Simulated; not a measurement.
# Ga31SiAs32 at 2 levels of theory: results, times and hardware

The system is a supercell of composition Ga31SiAs32 with a charge of +1 per cell. A run at the HSE06 level (64 atoms, 1×1×1 shifted k mesh) took 38 s, on one NVIDIA GB200 GPU and 8 threads of an Arm Neoverse V2. Every run below took under a minute.

Cell: 64 atoms, edges of 11.320 Å, angles of 90°, 22.67 Å³ per atom. Single points with forces, populations and analysis of states, run with an electronic-structure code. Settings: a 1×1×1 shifted k mesh; no spin polarisation; symmetry off. Each one ran with one NVIDIA GB200 GPU and 8 threads of an Arm Neoverse V2.
- r²SCAN (plane waves to 500 eV with PAW): 4.9 s; gap 1.67 eV, largest force 0.075 eV/Å
- HSE06 (plane waves to 420 eV with PAW): 38 s; largest force 0.116 eV/Å

No ratio is drawn from the two times, since the runs differ in settings. At one k point in this cell, the results of HSE06 may be off.

The HSE06 run was launched with `dft run in.yaml --threads 8 --pin off --max-ram 118750MiB --runs-dir r --events-out ev --progress --plain --backend cuda --devices 0, --max-vram 170GiB`.

Each time is the wall time of a single run on a shared host, where other jobs can slow it. Other jobs may have used the GPU too. The program was a development build of December 2026, and later builds may differ in speed. Gaps lie between the cell's highest filled and lowest empty level on the k mesh. Results belong to these settings; their convergence is not shown here.
